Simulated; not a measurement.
# Timings for BSnSiCl: HF and r²SCAN

BSnSiCl (SMILES [Si]=[Sn]=[B]Cl) has 4 atoms, and is taken here as neutral and with spin multiplicity 1. A run at the r²SCAN-D4/def2-SVP level (76 basis functions) finished in 1.3 s, on 1 thread of an Intel Xeon 6975P-C (Granite Rapids). Every run below took under ten seconds.

Neighbour distances: Sn–Si 2.46 Å, B–Sn 2.08 Å, B–Cl 1.66 Å. Single points, run with an electronic-structure code. Each run used 1 thread of an Intel Xeon 6975P-C (Granite Rapids).

| Method | Basis | Energy (hartree) | HOMO–LUMO gap (eV) | Wall time | Notes |
| --- | --- | --- | --- | --- | --- |
| r²SCAN-D4 | def2-SVP (76 functions) | −988.52710 | 1.42 | 1.3 s | no search from other starts; core potential |
| HF | STO-3G (50 functions) | −6727.68010 | – | 0.90 s |  |

No ratio is drawn from the two times, since the runs differ in settings.

The r²SCAN-D4/def2-SVP run was launched with `dft run input.yaml --threads 1 --pin off --max-ram 2610MiB --events-out events.jsonl --progress --plain --runs-dir runs`.

Each time is the wall time of a single run on a shared host, where other jobs can slow it. The program was a development build of December 2026, and later builds may differ in speed. Unless noted, its times include a search for a lower state from other starts. The results hold for the settings shown, and need not be converged.
